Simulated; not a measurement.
# What PBE and r²SCAN cost for HfAg

The system is a crystal of composition HfAg. A relaxation of cell and atoms at the r²SCAN level (4 atoms, 14×14×8 k mesh) took 8.2 min, on 1 thread of an Arm Neoverse V2. Every run below took under ten minutes.

Starting cell: 4 atoms, space group P4/nmm, edges of 3.449, 3.449 and 6.648 Å, angles of 90°, 19.77 Å³ per atom. Relaxations of cell and atoms, computed with an electronic-structure code. Settings: a 14×14×8 k mesh; no spin polarisation.
- PBE (plane waves to 420 eV with PAW): 3.1 min on 1 thread of an Arm Neoverse V1; relaxed volume 19.73 Å³/atom, no gap
- r²SCAN (plane waves to 500 eV with PAW): 8.2 min on 1 thread of an Arm Neoverse V2; relaxed volume 19.31 Å³/atom, no gap

No cost ratio is given, since the runs differ in hardware and settings.

The r²SCAN run was launched with `dft run input.yaml --threads 1 --pin off --max-ram 2560MiB --backend cpu --events-out ev --progress --plain --runs-dir out`.

Each time is the wall time of a single run on a shared host, where other jobs can slow it. The program was a development build of December 2026, and later builds may differ in speed. The results hold for the settings shown, and need not be converged.
